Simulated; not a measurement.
# How long does CCSD(T) take for Pt3H2?

Pt3H2 has 5 atoms, and is taken here with a charge of +1 and with spin multiplicity 2. A run at the CCSD(T)/def2-SVP level (106 basis functions) needed 1.9 min, on 2 threads of an Intel Xeon 6975P-C (Granite Rapids), building on an earlier run.

Neighbour distances: Pt–Pt 2.51 to 2.56 Å, Pt–H 1.50 Å. Single points, run with an electronic-structure code. Settings: unrestricted; core potential. Each one ran with 2 threads of an Intel Xeon 6975P-C (Granite Rapids).

| Method | Basis | Energy (hartree) | Correlation energy (hartree) | Wall time | Notes |
| --- | --- | --- | --- | --- | --- |
| BLYP-D4 | def2-TZVP (132 functions) | −358.94352 | – | 3.6 s | no search from other starts; started from an earlier run |
| revPBE-D4 | def2-TZVP (132 functions) | −359.24970 | – | 3.2 s | no search from other starts; started from an earlier run |
| B97M-V | def2-TZVP (132 functions) | −358.90741 | – | 10 s | no search from other starts; started from an earlier run |
| r²SCAN-D4 | def2-TZVP (132 functions) | −359.12310 | – | 6.0 s | no search from other starts; started from an earlier run |
| HF | def2-TZVPD (147 functions) | −356.14525 | – | 50 s | also forces |
| CAM-B3LYP-D4 | def2-TZVP (132 functions) | −358.78184 | – | 12 s | no search from other starts; started from an earlier run |
| PBE0-D4 | def2-TZVP (132 functions) | −358.93063 | – | 6.0 s | no search from other starts; started from an earlier run |
| ωB97M-V | def2-TZVP (132 functions) | −358.65184 | – | 40 s | no search from other starts; started from an earlier run |
| MP2 | def2-TZVP (132 functions) | −357.46469 | −1.32064 | 6.0 s | no frozen orbitals; no search from other starts; started from an earlier run |
| RPA@PBE | def2-TZVP (132 functions) | −357.79823 | −1.75817 | 6.5 s | no frozen orbitals; no search from other starts; started from an earlier run |
| CCSD(T) | def2-SVP (106 functions) | −357.17698 | −1.06369 | 1.9 min | no frozen orbitals; no search from other starts; started from an earlier run |

No ratio to BLYP-D4/def2-TZVP is drawn for the higher levels, because of different settings or a start from an earlier run. ⟨S²⟩ of the unrestricted determinant reaches 1.03, against 0.75 for a pure spin state.

The CCSD(T)/def2-SVP run was launched with `dft run in.yaml --threads 2 --pin off --events-out ev --progress --plain --max-ram 4352MiB`.

Times are wall-clock times, each measured once on a host shared with other jobs, which makes it rough. The times of the program are those of a development build of December 2026. Unless noted, its times include a search for a lower state from other starts. The results hold for the settings shown, and need not be converged.
